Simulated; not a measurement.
Al47SiN48 at 3 levels of theory: results, times and hardware

The system is a supercell of composition Al47SiN48 with a charge of +1 per cell. A run at the HSE06 level (96 atoms, 1×1×1 shifted k mesh) took 10 s, on one NVIDIA H100 GPU and 4 threads of an AMD EPYC 7R13 (Zen 3), building on an earlier run. Every run below took under a minute.

Cell: 96 atoms, edges of 10.842, 10.842 and 10.035 Å, angles of 90°, 90° and 120°, 10.64 Å³ per atom. Single points with forces, computed with an electronic-structure code. Settings: no spin polarisation. Each one ran with one NVIDIA H100 GPU and 4 threads of an AMD EPYC 7R13 (Zen 3).

Method  Basis                         k mesh         Gap (eV)  Largest force (eV/Å)  Wall time  Notes
PBE     PAW (an earlier set), 420 eV  2×2×2 shifted  4.76      0.014                 5.8 s      started from an earlier run; also populations and analysis of states
r²SCAN  PAW (an earlier set), 500 eV  1×1×1 shifted  5.86      0.094                 2.5 s
HSE06   PAW (an earlier set), 420 eV  1×1×1 shifted  6.63      0.128                 10 s       started from an earlier run; also populations and analysis of states

No ratio to PBE is drawn for r²SCAN or HSE06, since the runs differ in settings.

Times are wall-clock times, each measured once on a shared host, where other jobs can slow it. Other jobs may have used the GPU too. The times of the program are those of a development build of December 2026. Gaps lie between the cell's highest filled and lowest empty level on the k mesh. The results hold for the settings shown, and need not be converged.
